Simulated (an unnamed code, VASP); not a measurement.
# Cs2LiF3 at 2 levels of theory: results, times and hardware

The system is a crystal of composition Cs2LiF3. A relaxation of cell and atoms at the r²SCAN+rVV10 level (6 atoms, 6×6×4 k mesh) needed 2.2 min in the unnamed code, on 2 threads of an Arm Neoverse V1.

Starting cell: 6 atoms, space group P-6m2, edges of 4.094, 4.094 and 8.997 Å, angles of 90°, 90° and 120°, 21.76 Å³ per atom. Relaxation of cell and atoms, run with the unnamed code. Settings: plane waves to 500 eV with PAW; a 6×6×4 k mesh; no spin polarisation. r²SCAN+rVV10 took 2.2 min on 2 threads of an Arm Neoverse V1. Result: relaxed volume 20.79 Å³/atom, gap 1.34 eV.

The cell is the same as at the start above. Single point with forces and stress, computed with VASP 6.6.1. Settings: plane waves to 750 eV with PAW (Cs_sv, F, Li_sv); a 6×6×4 k mesh; no spin polarisation; PBEsol. Result: gap 0.61 eV, pressure 0.1 GPa, largest force 0.073 eV/Å.

The r²SCAN+rVV10 run was launched with `dft run input.yaml --threads 2 --pin off --max-ram 2211MiB --backend cpu --events-out ev --progress --plain --runs-dir out`.

Times are wall-clock times, each measured once on a host shared with other jobs, which makes it rough. The times of the unnamed code are those of a development build of December 2026. Gaps are read on the k mesh, which can miss the band edges. The results hold for the settings shown, and need not be converged.
